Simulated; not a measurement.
The cost of calculations on MoSiH2

MoSiH2 has 4 atoms, and is taken here with a charge of +1 and with spin multiplicity 4, which need not be its ground state. A run at the CCSDT(Q)/def2-TZVPP level (126 basis functions) needed 3.3 min, on one NVIDIA H100 GPU and 2 threads of an AMD EPYC 7R13 (Zen 3). Every run below took under five minutes.

Neighbour distances: Mo–Si 2.34 Å, Si–H 1.50 Å. Single points, run with an electronic-structure code. Settings: core potential.

Method    Basis                       Energy (hartree)  Correlation energy (hartree)  Wall time  Hardware                                             Notes
PBE       def2-SVP (59 functions)     −358.25862        –                             32 s       1 thread, Intel Xeon Platinum 8259CL (Cascade Lake)  unrestricted
r²SCAN    def2-SVP (59 functions)     −358.39721        –                             47 s       1 thread, Intel Xeon Platinum 8259CL (Cascade Lake)  unrestricted
HF        def2-SVP (59 functions)     −357.23356        –                             13 s       1 thread, Intel Xeon Platinum 8259CL (Cascade Lake)  unrestricted
B3LYP     def2-SVP (59 functions)     −358.43381        –                             7.0 s      1 thread, Intel Xeon Platinum 8259CL (Cascade Lake)  unrestricted
PBE0      def2-SVP (59 functions)     −358.25893        –                             9.0 s      1 thread, Intel Xeon Platinum 8259CL (Cascade Lake)  unrestricted
ωB97M-V   def2-SVP (59 functions)     −358.26909        –                             50 s       1 thread, Intel Xeon Platinum 8259CL (Cascade Lake)  unrestricted
B2PLYP    def2-SVP (59 functions)     −358.07074        –                             10 s       1 thread, Intel Xeon Platinum 8259CL (Cascade Lake)  9 frozen orbitals; unrestricted
RPA@PBE   def2-SVP (59 functions)     −357.54578        −0.36525                      30 s       1 thread, Intel Xeon Platinum 8259CL (Cascade Lake)  9 frozen orbitals; unrestricted
BCCD      def2-SVP (59 functions)     −357.42210        −0.18853                      62 s       1 thread, Intel Xeon Platinum 8259CL (Cascade Lake)  9 frozen orbitals; unrestricted
CCSD(T)   def2-SVP (59 functions)     −357.43058        −0.22926                      60 s       1 thread, Intel Xeon Platinum 8259CL (Cascade Lake)  9 frozen orbitals; restricted open-shell
CCSDT(Q)  def2-TZVPP (126 functions)  −357.61318        −0.28751                      3.3 min    1 × NVIDIA H100 + 2 threads, AMD EPYC 7R13 (Zen 3)   9 frozen orbitals; restricted open-shell

No ratio to PBE/def2-SVP is drawn for the higher levels, because of different hardware or settings or searches for a lower state. ⟨S²⟩ of the unrestricted determinant reaches 4.68, against 3.75 for a pure spin state. The T1 diagnostic reaches 0.094, so coupled cluster is less dependable here than usual.

The CCSDT(Q)/def2-TZVPP run was launched with:
    dft run in.yaml --threads 2 --pin off --events-out ev --progress --plain --max-ram 24576MiB --backend cuda --devices 0, --max-vram 18GiB

Times are wall-clock times, each measured once on a shared host, where other jobs can slow it. Other jobs may have used the GPU too. The program was a development build of December 2026, and later builds may differ in speed. Unless noted, its times include a search for a lower state from other starts. The results hold for the settings shown, and need not be converged.
